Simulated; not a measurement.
C5H8CuFN2 at 2 levels of theory: results, times and hardware

C5H8CuFN2 has 17 atoms, and is taken here with a charge of −1 and with spin multiplicity 2. A run at the MP2/def2-TZVPD level (419 basis functions) finished in 6.2 min, on one NVIDIA H100 GPU and 4 threads of an AMD EPYC 7R13 (Zen 3). Every run below took under ten minutes.

Neighbour distances include: Cu–F 1.77 Å, Cu–C 1.86 Å, C–N 1.35 to 1.44 Å, C–C 1.35 Å. Single points with forces, computed with an electronic-structure code. Settings: unrestricted. Hardware for each run: one NVIDIA H100 GPU and 4 threads of an AMD EPYC 7R13 (Zen 3).

Method  Basis                         Energy (hartree)  Correlation energy (hartree)  Wall time  Notes
B3LYP5  ANO-RCC-VTZP (411 functions)  −2059.66732       –                             48 s
MP2     def2-TZVPD (419 functions)    −2043.34474       −1.95843                      6.2 min    17 frozen orbitals

No ratio is drawn from the two times, since the runs differ in settings.

The MP2/def2-TZVPD run was launched with:
    dft run in.yaml --threads 4 --pin off --events-out ev --progress --plain --max-ram 66560MiB --backend cuda --devices 0, --max-vram 37GiB

Each time is the wall time of a single run on a host shared with other jobs, which makes it rough. Other jobs may have used the GPU too. The times of the program are those of a development build of December 2026. Unless noted, its times include a search for a lower state from other starts. The results hold for the settings shown, and need not be converged.
